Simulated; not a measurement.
# MgGaNH5O: results and run times by method

MgGaNH5O has 9 atoms, and is taken here as neutral and with spin multiplicity 2. A run at the r²SCAN-D4/def2-SVP level (103 basis functions) needed 4.5 s, on 2 threads of an Arm Neoverse V1.

Neighbour distances: Ga–O 1.73 Å, Mg–O 1.88 Å, N–H 1.01 to 1.02 Å. No bond of normal length joins MgGaO, NH3, H and H, which come within 0.85 Å. Single points, run with an electronic-structure code. Settings: unrestricted. Each run used 2 threads of an Arm Neoverse V1.

| Method | Basis | Energy (hartree) | Wall time | Notes |
| --- | --- | --- | --- | --- |
| r²SCAN-D4 | def2-SVP (103 functions) | −2257.42285 | 4.5 s | no search from other starts |
| HF | STO-3G (42 functions) | −2228.51283 | 6.3 s |  |

No cost ratio is given, since the runs differ in settings. ⟨S²⟩ of the unrestricted determinant reaches 2.38, against 0.75 for a pure spin state.

The r²SCAN-D4/def2-SVP run was launched with `dft run input.yaml --threads 2 --pin off --max-ram 4350MiB --events-out events.jsonl --progress --plain --runs-dir runs`.

Each time is the wall time of a single run on a shared host, where other jobs can slow it. The times of the program are those of a development build of December 2026. Unless noted, its times include a search for a lower state from other starts. The results hold for the settings shown, and need not be converged.
